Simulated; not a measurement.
# What PBE and RPA@PBE cost for Hg5

Hg5 has 5 atoms, and is taken here with a charge of +1 and with spin multiplicity 2. A run at the RPA@PBE/def2-TZVP level (215 basis functions) needed 17 s, on 4 threads of an Arm Neoverse V2, building on an earlier run. Every run below took under a minute.

Neighbour distances: Hg–Hg 2.90 to 3.08 Å. Single points, run with an electronic-structure code. Settings: def2-TZVP (215 functions); unrestricted; no search from other starts; core potential; started from an earlier run. Each one ran with 4 threads of an Arm Neoverse V2.

| Method | Energy (hartree) | Correlation energy (hartree) | Wall time | Notes |
| --- | --- | --- | --- | --- |
| BLYP | −767.25928 | – | 7.5 s |  |
| PBE | −767.52606 | – | 7.0 s | also forces |
| r²SCAN | −767.67182 | – | 13 s |  |
| B3LYP | −767.62285 | – | 9.0 s |  |
| PBE0 | −767.31856 | – | 10 s |  |
| B2PLYP | −766.37795 | – | 18 s | no frozen orbitals |
| MP2 | −764.74484 | −2.22514 | 12 s | no frozen orbitals |
| RPA@PBE | −765.20195 | −2.77758 | 17 s | no frozen orbitals |

No ratio to PBE is drawn for the higher levels, since the runs differ in settings. ⟨S²⟩ of the unrestricted determinant reaches 0.90, against 0.75 for a pure spin state.

The RPA@PBE run was launched with `dft run in.yaml --threads 4 --pin off --events-out ev --progress --plain --max-ram 4787MiB`.

Times are wall-clock times, each measured once on a host shared with other jobs, which makes it rough. The program was a development build of December 2026, and later builds may differ in speed. Results belong to these settings; their convergence is not shown here.
